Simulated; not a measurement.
# CoN2: results and run times by method

CoN2 has 3 atoms, and is taken here as neutral and with spin multiplicity 4, which need not be its ground state. A run at the RPA@PBE/def2-SVP level (59 basis functions) needed 16 s, on 1 thread of an AMD EPYC 7R13 (Zen 3). Every run below took under five minutes.

Neighbour distances: Co–N 1.62 Å. Single points, run with an electronic-structure code. Settings: def2-SVP (59 functions); unrestricted. Each one ran with 1 thread of an AMD EPYC 7R13 (Zen 3).

| Method | Energy (hartree) | Correlation energy (hartree) | Dipole (D) | Wall time | Notes |
| --- | --- | --- | --- | --- | --- |
| BLYP | −1491.89451 | – | – | 17 s |  |
| PBE | −1491.47145 | – | – | 19 s |  |
| r²SCAN | −1491.72989 | – | 3.23 | 49 s | also forces |
| HF | −1489.74380 | – | – | 26 s |  |
| B3LYP | −1491.80166 | – | – | 15 s |  |
| PBE0 | −1491.39101 | – | 3.34 | 20 s | also forces |
| ωB97M-V | −1491.62391 | – | 3.36 | 14 s | also forces |
| B2PLYP | −1491.32086 | – | – | 78 s | 11 frozen orbitals |
| RPA@PBE | −1490.51761 | −1.08573 | – | 16 s | 11 frozen orbitals |

No ratio to PBE is drawn for the higher levels, because of different settings or searches for a lower state. ⟨S²⟩ of the unrestricted determinant reaches 5.61, against 3.75 for a pure spin state.

The RPA@PBE run was launched with `dft run in.yaml --threads 1 --pin off --events-out ev --progress --plain --max-ram 4096MiB --backend cpu`.

Each time is the wall time of a single run on a host shared with other jobs, which makes it rough. The times of the program are those of a development build of December 2026. Unless noted, its times include a search for a lower state from other starts. The results hold for the settings shown, and need not be converged.
